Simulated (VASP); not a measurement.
# Timings for Sc2P3H3O9: PBE and r²SCAN

The system is a periodic cell of composition Sc2P3H3O9. A run at the r²SCAN level (34 atoms, 3×3×3 k mesh) finished in 38 min in VASP, with 1 MPI rank on an Intel Xeon Platinum 8259CL (Cascade Lake).

Cell: 34 atoms, space group P6_3/m, edges of 8.435, 8.435 and 7.805 Å, angles of 90°, 90° and 120°, 14.15 Å³ per atom. Single points with forces, stress and field gradients, run with VASP 6.6.1. Settings: plane waves to 520 eV with PAW (H, O, P, Sc_sv); a 3×3×3 k mesh; no spin polarisation.

| Method | Gap (eV) | Pressure (GPa) | Largest force (eV/Å) | Wall time | Hardware |
| --- | --- | --- | --- | --- | --- |
| PBE | 4.63 | 0.1 | 0.033 | 9.6 min | 1 MPI rank, Intel Xeon 6975P-C (Granite Rapids) |
| r²SCAN | 5.24 | −3.7 | 0.614 | 38 min | 1 MPI rank, Intel Xeon Platinum 8259CL (Cascade Lake) |

No cost ratio is given, since the runs differ in hardware and settings. From PBE to r²SCAN the gap goes from 4.63 to 5.24 eV. The time of r²SCAN includes a first step with PBE, which took 8.5 min.

Each step of the r²SCAN run was launched with `mpirun -np 1 vasp_std > vasp.out`.

Times are wall-clock times, each measured once on a host shared with other jobs, which makes it rough. Gaps are read on the k mesh, which can miss the band edges. Results belong to these settings; their convergence is not shown here.
